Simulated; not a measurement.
# CHOSi at 13 levels of theory: results, times and hardware

CHOSi has 4 atoms, and is taken here with a charge of +1 and with spin multiplicity 3, which need not be its ground state. A run at the CCSD(T)/def2-QZVPP level (214 basis functions) finished in 61 s, on 4 threads of an Arm Neoverse V2. Every run below took under five minutes.

Neighbour distances: C–O 1.13 Å, Si–H 1.53 Å. No bond of normal length joins CO and SiH, which come within 2.50 Å. Single points, computed with an electronic-structure code.

| Method | Basis | Energy (hartree) | Correlation energy (hartree) | Wall time | Hardware | Notes |
| --- | --- | --- | --- | --- | --- | --- |
| LDA | cc-pVDZ (51 functions) | −400.87486 | – | 2.0 s | 1 thread, Arm Neoverse V1 | unrestricted |
| PBE | cc-pVDZ (51 functions) | −402.67916 | – | 4.4 s | 1 thread, Arm Neoverse V1 | unrestricted |
| B97M-V | cc-pVDZ (51 functions) | −402.86073 | – | 16 s | 1 thread, Arm Neoverse V1 | unrestricted |
| r²SCAN | cc-pVDZ (51 functions) | −402.86683 | – | 7.5 s | 1 thread, Arm Neoverse V1 | unrestricted; also forces |
| HF | cc-pVDZ (51 functions) | −401.86621 | – | 1.2 s | 1 thread, Arm Neoverse V1 | unrestricted |
| B3LYP | cc-pVDZ (51 functions) | −402.97503 | – | 2.0 s | 1 thread, Arm Neoverse V1 | unrestricted |
| PBE0 | cc-pVDZ (51 functions) | −402.70533 | – | 2.4 s | 1 thread, Arm Neoverse V1 | unrestricted; also forces |
| ωB97M-V | cc-pVDZ (51 functions) | −402.91074 | – | 8.5 s | 1 thread, Arm Neoverse V1 | unrestricted; also forces |
| B2PLYP | cc-pVDZ (51 functions) | −402.74036 | – | 3.1 s | 1 thread, Arm Neoverse V1 | 7 frozen orbitals; unrestricted |
| MP2 | cc-pVDZ (51 functions) | −402.18943 | −0.32691 | 0.15 s | 1 thread, Arm Neoverse V1 | 7 frozen orbitals; restricted open-shell; no search from other starts; density fitting |
| RPA@PBE | cc-pVDZ (51 functions) | −402.38578 | −0.55293 | 6.5 s | 1 thread, Arm Neoverse V1 | 7 frozen orbitals; unrestricted |
| CCSD(T) | cc-pVDZ (51 functions) | −402.22911 | −0.36290 | 7.5 s | 1 thread, Arm Neoverse V1 | 7 frozen orbitals; unrestricted |
| CCSD(T) | def2-TZVPP (118 functions) | −402.34624 | −0.44100 | 15 s | 1 × NVIDIA H100 + 2 threads, AMD EPYC 7R13 (Zen 3) | 7 frozen orbitals; unrestricted |
| CCSD(T) | def2-QZVPP (214 functions) | −402.38756 | −0.46882 | 61 s | 4 threads, Arm Neoverse V2 | 7 frozen orbitals; unrestricted |
| CCSDT(Q) | cc-pVDZ (51 functions) | −402.23116 | −0.36495 | 72 s | 1 thread, Arm Neoverse V1 | 7 frozen orbitals; unrestricted |

No ratio to PBE/cc-pVDZ is drawn for the higher levels, because of different hardware or settings or searches for a lower state. CCSDT(Q)/cc-pVDZ lies 2.05 millihartree below CCSD(T)/cc-pVDZ.

The CCSD(T)/def2-QZVPP run was launched with `dft run in.yaml --threads 4 --pin off --events-out ev --progress --plain --max-ram 9574MiB`.

Each time is the wall time of a single run on a shared host, where other jobs can slow it. Other jobs may have used the GPU too. The times of the program are those of a development build of December 2026. Unless noted, its times include a search for a lower state from other starts. Results belong to these settings; their convergence is not shown here.
